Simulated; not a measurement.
# Ca5Ge2N6: results and run times by method

The system is a periodic cell of composition Ca5Ge2N6. A run at the r²SCAN level (26 atoms, 6×6×3 k mesh) finished in 2.8 min, on 1 thread of an Intel Xeon 6975P-C (Granite Rapids). Every run below took under five minutes.

Cell: 26 atoms, space group C2/c, edges of 5.960, 5.960 and 13.109 Å, angles of 97.7°, 97.7° and 60.7°, 15.43 Å³ per atom. Single points with forces, stress, populations and field gradients, computed with an electronic-structure code. Settings: a 6×6×3 k mesh; no spin polarisation. Each run used 1 thread of an Intel Xeon 6975P-C (Granite Rapids).
- PBE (plane waves to 420 eV with PAW): 86 s; gap 1.96 eV, pressure 0.0 GPa, largest force 0.078 eV/Å
- r²SCAN (plane waves to 500 eV with PAW; also fields on a grid): 2.8 min; gap 2.41 eV, pressure −2.8 GPa, largest force 0.403 eV/Å

No cost ratio is given, since the runs differ in settings.

The r²SCAN run was launched with `dft run input.yaml --threads 1 --pin off --max-ram 2560MiB --backend cpu --events-out ev --progress --plain --runs-dir out`.

Each time is the wall time of a single run on a shared host, where other jobs can slow it. The program was a development build of December 2026, and later builds may differ in speed. Gaps are read on the k mesh, which can miss the band edges. The results hold for the settings shown, and need not be converged.
